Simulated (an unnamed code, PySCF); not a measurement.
# C5H8: results and run times by method

C5H8 has 13 atoms, and is taken here with a charge of +1 and with spin multiplicity 2. A run at the ωB97X-D3(BJ)/ma-def2-TZVP level (223 basis functions) took 46 s in PySCF, on 1 thread of an Arm Neoverse V2.

Neighbour distances: C–C 1.21 to 1.53 Å, C–H 1.07 to 1.11 Å. Single point, run with PySCF 2.14.0 (with in-house routines). Settings: ma-def2-TZVP (223 functions); unrestricted; density fitting. ωB97X-D3(BJ) took 46 s on 1 thread of an Arm Neoverse V2. Result: energy −195.08835 hartree.

Another geometry was used too. Neighbour distances: C–C 1.20 to 1.53 Å, C–H 1.06 to 1.10 Å. Single point with forces, run with the unnamed code. Settings: aug-cc-pVDZ (187 functions); unrestricted; r²SCAN0. Result: energy −194.79057 hartree.

The r²SCAN0/aug-cc-pVDZ run was launched with `dft run in.yaml --threads 4 --pin off --events-out ev --progress --plain --max-ram 10444MiB`.

Times are wall-clock times, each measured once on a host shared with other jobs, which makes it rough. The unnamed code was a development build of December 2026. Results belong to these settings; their convergence is not shown here.
